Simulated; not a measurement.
# AlBPN: results and run times by method

AlBPN (SMILES [N]1[B]2[P][Al]12) has 4 atoms, and is taken here as neutral and with spin multiplicity 3, which need not be its ground state. A run at the CCSD(T)/def2-TZVPP level (146 basis functions) needed 43 s, on 2 threads of an Arm Neoverse V1. Every run below took under a minute.

Neighbour distances include: Al–P 2.46 Å, Al–N 1.86 Å, B–P 1.86 Å, Al–B 2.08 Å. Single points, computed with an electronic-structure code. Settings: unrestricted. Each one ran with 2 threads of an Arm Neoverse V1.
- PBE0 (def2-TZVPD, 160 functions; also forces): 6.3 s; energy −663.04930 hartree, dipole 2.07 D
- CCSD(T) (def2-TZVPP, 146 functions; 12 frozen orbitals): 43 s; energy −662.31473 hartree, correlation energy −0.50537 hartree

No ratio is drawn from the two times, since the runs differ in settings.

The CCSD(T)/def2-TZVPP run was launched with `dft run input.yaml --threads 2 --pin off --max-ram 4350MiB --events-out events.jsonl --progress --plain --runs-dir runs`.

Times are wall-clock times, each measured once on a host shared with other jobs, which makes it rough. The times of the program are those of a development build of December 2026. Unless noted, its times include a search for a lower state from other starts. The results hold for the settings shown, and need not be converged.
